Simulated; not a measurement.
# How long does PBE0 take for CH2B?

CH2B (SMILES [BH-]#C) has 4 atoms, and is taken here with a charge of −1 and with spin multiplicity 3, which need not be its ground state. A run at the PBE0/def2-TZVPD level (92 basis functions) needed 20 s, on 1 thread of an AMD EPYC (Zen 3). Every run below took under a minute.

Neighbour distances: B–C 1.33 Å, C–H 1.08 Å, B–H 1.20 Å. Single point, run with an electronic-structure code. Settings: def2-TZVPD (92 functions); unrestricted. PBE0 took 20 s on 1 thread of an AMD EPYC (Zen 3). Result: energy −63.91431 hartree.

Another geometry was used too. Neighbour distances: B–C 1.32 Å, C–H 1.09 Å, B–H 1.21 Å. Single point, run with an electronic-structure code. Settings: def2-SVPD (56 functions); unrestricted; no search from other starts. r²SCAN-D4 took 24 s on 1 thread of an AMD EPYC (Zen 3). Result: energy −63.86365 hartree.

The PBE0/def2-TZVPD run was launched with `dft run input.yaml --threads 1 --pin off --max-ram 2610MiB --events-out events.jsonl --progress --plain --runs-dir runs`.

Each time is the wall time of a single run on a host shared with other jobs, which makes it rough. The times of the program are those of a development build of December 2026. Unless noted, its times include a search for a lower state from other starts. The results hold for the settings shown, and need not be converged.
